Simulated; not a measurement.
# C9H28Si13: results and run times by method

C9H28Si13 has 50 atoms, and is taken here as neutral and with spin multiplicity 3, which need not be its ground state. A run at the PBE0-D4/def2-TZVP level (928 basis functions) needed 74 s, on one NVIDIA H100 GPU and 2 threads of an AMD EPYC 7R13 (Zen 3). Every run below took under five minutes.

Neighbour distances: Si–C 1.90 to 1.91 Å, Si–H 1.51 Å, C–H 1.11 Å. Single points, run with an electronic-structure code. Settings: density fitting. Hardware for each run: one NVIDIA H100 GPU and 2 threads of an AMD EPYC 7R13 (Zen 3).

| Method | Basis | Energy (hartree) | Dipole (D) | Wall time | Notes |
| --- | --- | --- | --- | --- | --- |
| PBE-D4 | def2-TZVP (928 functions) | −4121.27429 | – | 48 s | unrestricted; no search from other starts; started from an earlier run |
| SVWN5 | 6-31G* (416 functions) | −4104.82616 | 2.61 | 93 s | restricted open-shell; also forces |
| PBE0-D4 | def2-TZVP (928 functions) | −4121.69140 | – | 74 s | unrestricted; no search from other starts |

No ratio to PBE-D4/def2-TZVP is drawn for PBE0-D4/def2-TZVP, since the runs differ in settings.

The PBE0-D4/def2-TZVP run was launched with `dft run in.yaml --threads 2 --pin off --events-out ev --progress --plain --max-ram 32768MiB --backend cuda --devices 0, --max-vram 18GiB`.

Each time is the wall time of a single run on a host shared with other jobs, which makes it rough. Other jobs may have used the GPU too. The times of the program are those of a development build of December 2026. Unless noted, its times include a search for a lower state from other starts. Results belong to these settings; their convergence is not shown here.
